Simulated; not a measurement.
# SnSiH2SF at 2 levels of theory: results, times and hardware

SnSiH2SF (SMILES F[SiH]=[S]=[SnH]) has 6 atoms, and is taken here as neutral and with spin multiplicity 2. A run at the r²SCAN-D4/def2-SVP level (86 basis functions) needed 3.6 s, on 2 threads of an Arm Neoverse V1.

Neighbour distances include: Sn–S 2.45 Å, Si–S 2.16 Å, Si–F 1.62 Å, Sn–H 1.87 Å. Single points, computed with an electronic-structure code. Settings: unrestricted. Each one ran with 2 threads of an Arm Neoverse V1.

| Method | Basis | Energy (hartree) | Wall time | Notes |
| --- | --- | --- | --- | --- |
| r²SCAN-D4 | def2-SVP (86 functions) | −1002.76736 | 3.6 s | no search from other starts; core potential |
| HF | STO-3G (52 functions) | −6741.24890 | 3.0 s |  |

No ratio is drawn from the two times, since the runs differ in settings. ⟨S²⟩ of the unrestricted determinant reaches 0.97, against 0.75 for a pure spin state.

The r²SCAN-D4/def2-SVP run was launched with `dft run input.yaml --threads 2 --pin off --max-ram 4350MiB --events-out events.jsonl --progress --plain --runs-dir runs`.

Each time is the wall time of a single run on a shared host, where other jobs can slow it. The times of the program are those of a development build of December 2026. Unless noted, its times include a search for a lower state from other starts. Results belong to these settings; their convergence is not shown here.
